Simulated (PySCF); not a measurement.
# C2H4O at 2 levels of theory: results, times and hardware

C2H4O has 7 atoms, and is taken here with a charge of +1 and with spin multiplicity 4, which need not be its ground state. A run at the B3LYP-D3(BJ)/ma-def2-TZVP level (129 basis functions) finished in 10 s in PySCF, on 1 thread of an Intel Xeon at 2.7 GHz.

Neighbour distances: C–O 1.31 to 1.43 Å, C–H 1.10 Å. Single points, computed with PySCF 2.14.0 (with in-house routines). Settings: unrestricted; density fitting. Each one ran with 1 thread of an Intel Xeon at 2.7 GHz.
- B3LYP-D3(BJ) (ma-def2-TZVP, 129 functions): 10 s; energy −153.31806 hartree
- HSE06 (cc-pVDZ, 62 functions): 16 s; energy −153.09854 hartree

No ratio is drawn from the two times, since the runs differ in settings.

Times are wall-clock times, each measured once on a shared host, where other jobs can slow it. Results belong to these settings; their convergence is not shown here.
